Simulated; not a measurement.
# The cost of calculations on CH4OSSi

CH4OSSi (SMILES O[SiH2]C=S) has 8 atoms, and is taken here as neutral and with spin multiplicity 1. A run at the CCSD(T)/def2-TZVPP level (202 basis functions) took 85 s, on 2 threads of an Arm Neoverse V1. Every run below took under five minutes.

Neighbour distances include: Si–O 1.63 Å, C–S 1.61 Å, Si–C 1.89 Å, Si–H 1.49 Å. Single points, run with an electronic-structure code. Hardware for each run: 2 threads of an Arm Neoverse V1.

| Method | Basis | Energy (hartree) | Correlation energy (hartree) | HOMO–LUMO gap (eV) | Dipole (D) | Wall time | Notes |
| --- | --- | --- | --- | --- | --- | --- | --- |
| LDA | def2-TZVPP (202 functions) | −800.06260 | – | 1.69 | – | 1.8 s |  |
| revPBE-D4 | def2-TZVPP (202 functions) | −803.35779 | – | 1.78 | – | 3.2 s |  |
| B97M-V | def2-TZVPP (202 functions) | −803.30990 | – | 2.17 | – | 12 s |  |
| r²SCAN-D4 | def2-TZVPP (202 functions) | −803.39507 | – | 2.04 | 1.42 | 7.5 s | also forces |
| HSE06-D4 | def2-TZVPP (202 functions) | −803.10131 | – | 3.10 | – | 4.1 s |  |
| PBE0-D4 | def2-TZVPP (202 functions) | −803.12116 | – | 3.88 | – | 3.6 s |  |
| ωB97X-V | def2-TZVPP (202 functions) | −803.36225 | – | 8.46 | – | 11 s |  |
| B2PLYP | def2-TZVPP (202 functions) | −803.18012 | – | – | – | 7.5 s | 12 frozen orbitals |
| MP2 | ANO-RCC-VTZP (184 functions) | −804.07753 | −0.69496 | – | – | 20 s | 12 frozen orbitals; also forces |
| RPA@PBE | def2-TZVPP (202 functions) | −802.70918 | −1.14765 | – | – | 8.0 s | 12 frozen orbitals |
| CCSD(T) | def2-TZVPP (202 functions) | −802.37816 | −0.76205 | – | – | 85 s | 12 frozen orbitals |

On like hardware and at like settings, B2PLYP/def2-TZVPP took about 4.3 times as long as LDA/def2-TZVPP, RPA@PBE/def2-TZVPP about 4.6 times and CCSD(T)/def2-TZVPP about 49 times. No ratio to LDA/def2-TZVPP is drawn for r²SCAN-D4/def2-TZVPP or MP2/ANO-RCC-VTZP, since the runs differ in settings.

The CCSD(T)/def2-TZVPP run was launched with `dft run in.yaml --threads 2 --pin off --events-out ev --progress --plain --max-ram 4352MiB`.

Each time is the wall time of a single run on a host shared with other jobs, which makes it rough. The program was a development build of December 2026, and later builds may differ in speed. Unless noted, its times include a search for a lower state from other starts. The results hold for the settings shown, and need not be converged.
